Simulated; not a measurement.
# The cost of calculations on CHSi3

CHSi3 (SMILES C1=[Si]=[Si]=[Si-]1) has 5 atoms, and is taken here with a charge of −1 and with spin multiplicity 1. A run at the r²SCAN-D4/def2-SVPD level (100 basis functions) finished in 1.9 s, on 1 thread of an Intel Xeon Platinum 8488C (Sapphire Rapids). Every run below took under ten seconds.

Neighbour distances: Si–Si 2.26 Å, Si–C 1.83 Å, C–H 1.12 Å. Single points, computed with an electronic-structure code. Each run used 1 thread of an Intel Xeon Platinum 8488C (Sapphire Rapids).
- r²SCAN-D4 (def2-SVPD, 100 functions; no search from other starts): 1.9 s; energy −906.73910 hartree, HOMO–LUMO gap 2.00 eV
- HF (STO-3G, 33 functions): 0.18 s; energy −894.44434 hartree

No cost ratio is given, since the runs differ in settings. The highest filled level lies above zero in at least one run, where the extra charge is then held only by the finite basis.

The r²SCAN-D4/def2-SVPD run was launched with `dft run input.yaml --threads 1 --pin off --max-ram 2610MiB --events-out events.jsonl --progress --plain --runs-dir runs`.

Each time is the wall time of a single run on a host shared with other jobs, which makes it rough. The times of the program are those of a development build of December 2026. Unless noted, its times include a search for a lower state from other starts. The results hold for the settings shown, and need not be converged.
